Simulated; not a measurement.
# How long does CCSD(T) take for C4H5BrN2Si?

C4H5BrN2Si (SMILES [SiH3]c1cnc(Br)cn1) has 13 atoms, and is taken here as neutral and with spin multiplicity 1. A run at the CCSD(T)/def2-SVP level (159 basis functions) finished in 2.6 min, on 2 threads of an Intel Xeon at 2.5 GHz (Skylake/Cascade Lake).

Neighbour distances include: C–Br 1.90 Å, Si–C 1.89 Å, C–N 1.31 to 1.35 Å, C–C 1.40 to 1.41 Å. Single points, run with an electronic-structure code. Hardware for each run: 2 threads of an Intel Xeon at 2.5 GHz (Skylake/Cascade Lake).
- MP2 (def2-TZVPP, 346 functions; 20 frozen orbitals): 57 s; energy −3126.12391 hartree, correlation energy −1.41485 hartree
- CCSD(T) (def2-SVP, 159 functions; 20 frozen orbitals): 2.6 min; energy −3125.24549 hartree, correlation energy −1.25010 hartree

No cost ratio is given, since the runs differ in settings.

Another geometry was used too. Neighbour distances include: C–Br 1.90 Å, Si–C 1.90 Å, C–N 1.31 to 1.33 Å, C–C 1.39 Å. Single point, computed with an electronic-structure code. Settings: def2-SVP (159 functions); no search from other starts. r²SCAN-D4 took 6.6 s on 2 threads of an Intel Xeon at 2.5 GHz (Skylake/Cascade Lake). Result: energy −3127.78310 hartree, HOMO–LUMO gap 3.54 eV.

The CCSD(T)/def2-SVP run was launched with `dft run input.yaml --threads 2 --pin off --max-ram 5220MiB --events-out events.jsonl --progress --plain --runs-dir runs`.

Each time is the wall time of a single run on a host shared with other jobs, which makes it rough. The times of the program are those of a development build of December 2026. Unless noted, its times include a search for a lower state from other starts. The results hold for the settings shown, and need not be converged.
